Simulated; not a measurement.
# The cost of calculations on CH3Br

The system is a crystal of composition CH3Br. A run at the r²SCAN level (10 atoms, 6×6×4 k mesh) took 1.9 min, on 2 threads of an Arm Neoverse N1.

Cell: 10 atoms, space group Cmc2_1, edges of 4.471, 4.471 and 8.082 Å, angles of 90°, 90° and 77.1°, 15.74 Å³ per atom. Single points with forces and fields on a grid, run with an electronic-structure code. Settings: plane waves to 500 eV with PAW; a 6×6×4 k mesh; no spin polarisation. Hardware for each run: 2 threads of an Arm Neoverse N1.

| Method | Gap (eV) | Pressure (GPa) | Largest force (eV/Å) | Wall time | Notes |
| --- | --- | --- | --- | --- | --- |
| PBE | 4.55 | – | 0.063 | 15 s | started from an earlier run; also DOS |
| r²SCAN | 5.03 | −1.1 | 0.263 | 1.9 min | also stress and Bader charges |

No cost ratio is given, since the runs differ in settings. From PBE to r²SCAN the gap goes from 4.55 to 5.03 eV.

The r²SCAN run was launched with `dft run input.yaml --threads 2 --pin off --max-ram 4096MiB --backend cpu --events-out ev --progress --plain --runs-dir out`.

Times are wall-clock times, each measured once on a shared host, where other jobs can slow it. The program was a development build of December 2026, and later builds may differ in speed. Gaps are read on the k mesh, which can miss the band edges. Results belong to these settings; their convergence is not shown here.
